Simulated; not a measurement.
# What PBE and RPA@PBE cost for Zn2O

Zn2O has 3 atoms, and is taken here as neutral and with spin multiplicity 1. A run at the RPA@PBE/def2-TZVP level (127 basis functions) needed 3.1 s, on 4 threads of an Arm Neoverse V1, building on an earlier run. Every run below took under ten seconds.

Neighbour distances: Zn–O 1.81 Å. Single points, run with an electronic-structure code. Settings: def2-TZVP (127 functions); no search from other starts; started from an earlier run. Each one ran with 4 threads of an Arm Neoverse V1.

| Method | Energy (hartree) | Correlation energy (hartree) | HOMO–LUMO gap (eV) | Wall time | Notes |
| --- | --- | --- | --- | --- | --- |
| LDA | −3627.70516 | – | 1.12 | 0.60 s |  |
| PBE-D4 | −3633.41331 | – | 1.10 | 0.95 s |  |
| r²SCAN-D4 | −3633.94087 | – | 1.12 | 2.6 s | also forces |
| HF | −3630.41459 | – | 4.21 | 0.85 s |  |
| LC-ωPBE | −3633.44333 | – | 4.65 | 1.2 s |  |
| ωB97M-V | −3633.76686 | – | 4.61 | 4.3 s |  |
| ωB97X-V | −3633.60408 | – | 4.60 | 3.5 s |  |
| MP2 | −3631.52298 | −1.10839 | – | 2.2 s | 19 frozen orbitals |
| RPA@PBE | −3631.75465 | −1.43049 | – | 3.1 s | 19 frozen orbitals |

No ratio to PBE-D4 is drawn for the higher levels, because of different settings or a start from an earlier run.

The RPA@PBE run was launched with `dft run in.yaml --threads 4 --pin off --events-out ev --progress --plain --max-ram 3916MiB`.

Each time is the wall time of a single run on a host shared with other jobs, which makes it rough. The program was a development build of December 2026, and later builds may differ in speed. Results belong to these settings; their convergence is not shown here.
